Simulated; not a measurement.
# What PBE and r²SCAN cost for ZrTiO4

The system is a crystal of composition ZrTiO4. A relaxation of cell and atoms at the r²SCAN level (12 atoms, 6×6×6 k mesh) finished in 2.2 min, on 2 threads of an Intel Xeon 6975P-C (Granite Rapids).

Starting cell: 12 atoms, space group Pban, edges of 4.927, 4.927 and 5.215 Å, angles of 90°, 10.55 Å³ per atom. Relaxation of cell and atoms, computed with an electronic-structure code. Further output: fields on a grid. Settings: plane waves to 500 eV with PAW; a 6×6×6 k mesh; no spin polarisation. r²SCAN took 2.2 min on 2 threads of an Intel Xeon 6975P-C (Granite Rapids). Result: relaxed volume 10.54 Å³/atom, gap 3.41 eV.

Starting cell: 12 atoms, space group Pban, edges of 4.957, 4.957 and 5.311 Å, angles of 90°, 10.87 Å³ per atom. Relaxation of cell and atoms, run with an electronic-structure code. Settings: plane waves to 420 eV with PAW; a 6×6×4 k mesh; no spin polarisation. PBE took 2.8 min on 2 threads of an Intel Xeon Platinum 8488C (Sapphire Rapids). Result: relaxed volume 10.75 Å³/atom, gap 2.93 eV.

The r²SCAN run was launched with `dft run input.yaml --threads 2 --pin off --max-ram 5120MiB --backend cpu --events-out ev --progress --plain --runs-dir out`.

Times are wall-clock times, each measured once on a host shared with other jobs, which makes it rough. The times of the program are those of a development build of December 2026. Gaps are read on the k mesh, which can miss the band edges. The results hold for the settings shown, and need not be converged.
